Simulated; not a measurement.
How long does r²SCAN take for SrHg3?

The system is a crystal of composition SrHg3. A relaxation of cell and atoms at the r²SCAN level (8 atoms, 6×6×8 k mesh) finished in 5.5 min, on 1 thread of an Intel Xeon Platinum 8259CL (Cascade Lake). Every run below took under ten minutes.

Starting cell: 8 atoms, space group P6_3/mmc, edges of 6.954, 6.954 and 5.223 Å, angles of 90°, 90° and 120°, 27.34 Å³ per atom. Relaxations of cell and atoms, run with an electronic-structure code. Settings: a 6×6×8 k mesh; no spin polarisation.

Method  Basis        Relaxed volume (Å³/atom)  Gap (eV)  Wall time  Hardware
PBE     PAW, 420 eV  28.33                     none      3.9 min    1 thread, Arm Neoverse V1
r²SCAN  PAW, 500 eV  27.36                     none      5.5 min    1 thread, Intel Xeon Platinum 8259CL (Cascade Lake)

No ratio is drawn from the two times, since the runs differ in hardware and settings.

The r²SCAN run was launched with:
    dft run input.yaml --threads 1 --pin off --max-ram 2560MiB --backend cpu --events-out ev --progress --plain --runs-dir out

Times are wall-clock times, each measured once on a host shared with other jobs, which makes it rough. The program was a development build of December 2026, and later builds may differ in speed. The results hold for the settings shown, and need not be converged.
